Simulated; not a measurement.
How long does r²SCAN take for Pb3SnS4?

The system is a crystal of composition Pb3SnS4. A run at the r²SCAN level (8 atoms, 8×8×8 k mesh) took 23 s, on 4 threads of an AMD EPYC 9R45 (Zen 5), building on an earlier run. Every run below took under a minute.

Cell: 8 atoms, space group Fmm2, edges of 7.328, 6.001 and 7.326 Å, angles of 65.8°, 48.3° and 65.8°, 26.89 Å³ per atom. Single points, run with an electronic-structure code. Settings: no spin polarisation. Each one ran with 4 threads of an AMD EPYC 9R45 (Zen 5).

Method  Basis        k mesh  Gap (eV)  Pressure (GPa)  Largest force (eV/Å)  Wall time  Notes
PBE     PAW, 420 eV  4×4×4   0.06      0.1             0.036                 1.9 s      also forces and stress
PBEsol  PAW, 420 eV  8×8×8   none      −2.8            0.072                 42 s       also forces, stress, bands on a path, DOS, Bader charges, populations and fields on a grid
r²SCAN  PAW, 500 eV  8×8×8   0.20      –               –                     23 s       started from an earlier run; also bands on a path

No ratio to PBE is drawn for r²SCAN, since the runs differ in settings.

The r²SCAN run was launched with:
    dft run input.yaml --threads 4 --pin off --max-ram 8192MiB --backend cpu --events-out ev --progress --plain --runs-dir out

Times are wall-clock times, each measured once on a shared host, where other jobs can slow it. The times of the program are those of a development build of December 2026. Gaps are read on the k mesh, which can miss the band edges. The results hold for the settings shown, and need not be converged.
